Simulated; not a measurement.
# The cost of calculations on SiSbH4SCl

SiSbH4SCl has 8 atoms, and is taken here with a charge of +1 and with spin multiplicity 2. A run at the B97M-V/def2-TZVPD level (227 basis functions) needed 39 s, on 4 threads of an Arm Neoverse V2.

Neighbour distances include: Sb–S 2.44 Å, Si–Cl 2.06 Å, Si–S 2.11 Å, Sb–H 1.71 Å. Single points, computed with an electronic-structure code. Settings: core potential. Each run used 4 threads of an Arm Neoverse V2.
- wPBEh (def2-SVP, 100 functions; restricted open-shell; no search from other starts): 1.7 s; energy −1389.55096 hartree
- B97M-V (def2-TZVPD, 227 functions; unrestricted; also forces): 39 s; energy −1390.03225 hartree

No cost ratio is given, since the runs differ in settings.

The B97M-V/def2-TZVPD run was launched with `dft run in.yaml --threads 4 --pin off --events-out ev --progress --plain --max-ram 10444MiB`.

Times are wall-clock times, each measured once on a shared host, where other jobs can slow it. The times of the program are those of a development build of December 2026. Unless noted, its times include a search for a lower state from other starts. Results belong to these settings; their convergence is not shown here.
